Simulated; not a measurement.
# The cost of calculations on Cs2KBiCl6

The system is a crystal of composition Cs2KBiCl6. A run at the r²SCAN level (10 atoms, 4×4×4 k mesh) needed 13 s, on 2 threads of an Arm Neoverse V2. Every run below took under a minute.

Cell: 10 atoms, space group Fm-3m, edges of 8.010 Å, angles of 60°, 36.34 Å³ per atom. Single points with forces, stress and bands on a path, computed with an electronic-structure code. Settings: a 4×4×4 k mesh; no spin polarisation. Each run used 2 threads of an Arm Neoverse V2.
- PBE (plane waves to 420 eV with PAW): 6.7 s; gap 4.03 eV, pressure 0.8 GPa, largest force 0.061 eV/Å
- r²SCAN (plane waves to 500 eV with PAW): 13 s; gap 4.47 eV, pressure 0.0 GPa, largest force 0.003 eV/Å

No ratio is drawn from the two times, since the runs differ in settings.

The r²SCAN run was launched with `dft run input.yaml --threads 2 --pin off --max-ram 3686MiB --backend cpu --events-out ev --progress --plain --runs-dir out`.

Each time is the wall time of a single run on a host shared with other jobs, which makes it rough. The program was a development build of December 2026, and later builds may differ in speed. Gaps are read on the k mesh, which can miss the band edges. The results hold for the settings shown, and need not be converged.
